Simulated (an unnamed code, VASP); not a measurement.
# WC: results and run times by method

The system is a crystal of composition WC. A run at the HSE06 level (2 atoms, 8×8×8 k mesh) finished in 16 min in the unnamed code, on 8 threads of an AMD EPYC 7571.

Cell: 2 atoms, space group Fm-3m, edges of 3.101 Å, angles of 60°, 10.54 Å³ per atom. Single points with forces and stress, run with the unnamed code. Settings: an 8×8×8 k mesh; no spin polarisation.

| Method | Basis | Gap (eV) | Pressure (GPa) | Wall time | Hardware | Notes |
| --- | --- | --- | --- | --- | --- | --- |
| PBE | PAW, 420 eV | none | −1.0 | 0.62 s | 2 threads, Arm Neoverse V1 |  |
| r²SCAN | PAW, 500 eV | none | −4.9 | 3.9 s | 1 thread, Intel Xeon at 2.7 GHz |  |
| HSE06 | PAW with unfrozen cores, 560 eV | none | −10.5 | 16 min | 8 threads, AMD EPYC 7571 |  |
| HSE06 | PAW, 420 eV | none | −10.7 | 43 s | 1 × NVIDIA H100 + 2 threads, AMD EPYC 7R13 (Zen 3) | also bands on a path |
| PBE0 | PAW with unfrozen cores, 560 eV | none | −10.7 | 22 min | 8 threads, AMD EPYC 7R43 (Zen 3) |  |

No ratio to PBE is drawn for the higher levels, since the runs differ in hardware and settings.

The cell is the same as above. Single points, run with VASP 6.6.1. Settings: plane waves to 520 eV with PAW (C, W_sv); no spin polarisation.

| Method | k mesh | Gap (eV) | Pressure (GPa) |
| --- | --- | --- | --- |
| revPBE | 10×10×10 | none | 2.5 |
| r²SCAN | 10×10×10 | none | −3.8 |
| PBE0 | 5×5×5 | none | −11.7 |

The starting cell is the same as above. Relaxations of cell and atoms, run with the unnamed code. Settings: no spin polarisation.

| Method | Basis | k mesh | Relaxed volume (Å³/atom) | Gap (eV) | Wall time | Hardware | Notes |
| --- | --- | --- | --- | --- | --- | --- | --- |
| PBE | PAW, 420 eV | 10×10×10 | 10.50 | none | 3.3 s | 2 threads, Arm Neoverse V1 |  |
| r²SCAN | PAW, 500 eV | 16×16×16 | 10.39 | none | 84 s | 1 thread, Intel Xeon at 2.5 GHz (Skylake/Cascade Lake) | also fields on a grid |

No ratio is drawn from the two times, since the runs differ in hardware and settings.

The HSE06 (CPU) run was launched with `dft run input.yaml --threads 8 --pin off --max-ram 24576MiB --backend cpu --events-out ev --progress --plain --runs-dir out`.

Each time is the wall time of a single run on a host shared with other jobs, which makes it rough. Other jobs may have used the GPU too. The unnamed code was a development build of December 2026, and later builds may differ in speed. The 5×5×5 mesh is coarse, and a denser one would cost more. Results belong to these settings; their convergence is not shown here.
